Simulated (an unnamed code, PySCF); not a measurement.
Timings for C4H12GeO: r²SCAN, CCSD(T) and more

C4H12GeO (SMILES C[CH2][GeH]([CH3])[O]C) has 18 atoms, and is taken here as neutral and with spin multiplicity 1. A run at the CCSD(T)/def2-SVP level (162 basis functions) finished in 14 s in the unnamed code, on 4 threads of an Intel Xeon 6975P-C (Granite Rapids).

Neighbour distances include: Ge–O 1.79 Å, Ge–C 1.94 to 1.96 Å, C–O 1.39 Å, C–C 1.52 Å. Single points, run with the unnamed code. Each run used 4 threads of an Intel Xeon 6975P-C (Granite Rapids).

Method   Basis                       Energy (hartree)  Correlation energy (hartree)  Wall time  Notes
MP2      def2-TZVPP (371 functions)  −2310.01409       −1.21193                      6.6 s      14 frozen orbitals
CCSD(T)  def2-SVP (162 functions)    −2309.36489       −1.09530                      14 s       14 frozen orbitals

No cost ratio is given, since the runs differ in settings.

Another geometry was used too. Neighbour distances include: Ge–O 1.78 Å, Ge–C 1.97 to 2.01 Å, C–O 1.41 Å, C–C 1.52 Å. TDDFT calculation with polarisability, run with PySCF 2.14.0 (with in-house routines). Settings: def2-SVPD (237 functions); density fitting; PBE0 (6 singlets and 2 triplets). Result: lowest singlet excitation 6.69 eV, HOMO–LUMO gap 7.84 eV.

Neighbour distances include: Ge–O 1.78 Å, Ge–C 1.97 to 2.01 Å, C–O 1.41 Å, C–C 1.52 Å. Single point, computed with the unnamed code. Settings: def2-SVP (162 functions); no search from other starts. r²SCAN-D4 took 1.2 s on 4 threads of an Intel Xeon 6975P-C (Granite Rapids). Result: energy −2311.30835 hartree.

The CCSD(T)/def2-SVP run was launched with:
    dft run input.yaml --threads 4 --pin off --max-ram 7830MiB --events-out events.jsonl --progress --plain --runs-dir runs

Each time is the wall time of a single run on a shared host, where other jobs can slow it. The unnamed code was a development build of December 2026, and later builds may differ in speed. Unless noted, its times include a search for a lower state from other starts. Results belong to these settings; their convergence is not shown here.
